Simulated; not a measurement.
# C3H8F3NSi at 3 levels of theory: results, times and hardware

C3H8F3NSi (SMILES CC(N[SiH3])C(F)(F)F) has 16 atoms, and is taken here as neutral and with spin multiplicity 1. A run at the CCSD(T)/def2-SVP level (156 basis functions) needed 62 s, on 4 threads of an Arm Neoverse V1.

Neighbour distances include: Si–N 1.74 Å, C–F 1.35 Å, C–N 1.45 Å, C–C 1.52 to 1.53 Å. Single points, run with an electronic-structure code. Each run used 4 threads of an Arm Neoverse V1.

| Method | Basis | Energy (hartree) | Correlation energy (hartree) | Wall time | Notes |
| --- | --- | --- | --- | --- | --- |
| MP2 | def2-TZVPP (371 functions) | −761.79365 | −1.58550 | 12 s | 12 frozen orbitals |
| CCSD(T) | def2-SVP (156 functions) | −760.86727 | −1.33011 | 62 s | 12 frozen orbitals |

No cost ratio is given, since the runs differ in settings.

Another geometry was used too. Neighbour distances include: Si–N 1.73 Å, C–F 1.34 Å, C–N 1.43 Å, C–C 1.53 to 1.54 Å. Single point, computed with an electronic-structure code. Settings: def2-SVP (156 functions); no search from other starts. r²SCAN-D4 took 2.5 s on 4 threads of an Arm Neoverse V1. Result: energy −762.23543 hartree.

The CCSD(T)/def2-SVP run was launched with `dft run input.yaml --threads 4 --pin off --max-ram 7830MiB --events-out events.jsonl --progress --plain --runs-dir runs`.

Times are wall-clock times, each measured once on a shared host, where other jobs can slow it. The times of the program are those of a development build of December 2026. Unless noted, its times include a search for a lower state from other starts. Results belong to these settings; their convergence is not shown here.
